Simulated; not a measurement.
What PBE and PBE0 cost for C2H10B2OSi

C2H10B2OSi (SMILES C[SiH2]B(C)BO) has 16 atoms, and is taken here as neutral and with spin multiplicity 1. A geometry optimisation at the PBE0-D4/STO-3G level (44 basis functions) needed 1.7 min, on 1 thread of an AMD EPYC 7R43 (Zen 3). Every run below took under five minutes.

Neighbour distances at the start include: Si–C 1.86 Å, B–Si 1.97 Å, B–O 1.46 Å, B–C 1.53 Å. Geometry optimisations, run with an electronic-structure code.

Method   Basis                  Energy (hartree)  Dipole (D)  Wall time  Hardware
PBE      6-31G (78 functions)   −496.12934        1.72        3.0 min    1 thread, Arm Neoverse V1
PBE0-D4  STO-3G (44 functions)  −490.38531        1.61        1.7 min    1 thread, AMD EPYC 7R43 (Zen 3)

No ratio is drawn from the two times, since the runs differ in hardware and settings.

The PBE0-D4/STO-3G run was launched with:
    dft run input.yaml --threads 1 --pin off --max-ram 2048MiB --backend cpu --events-out ev --progress --plain --runs-dir out

Each time is the wall time of a single run on a host shared with other jobs, which makes it rough. The times of the program are those of a development build of December 2026. Unless noted, its times include a search for a lower state from other starts. Results belong to these settings; their convergence is not shown here.
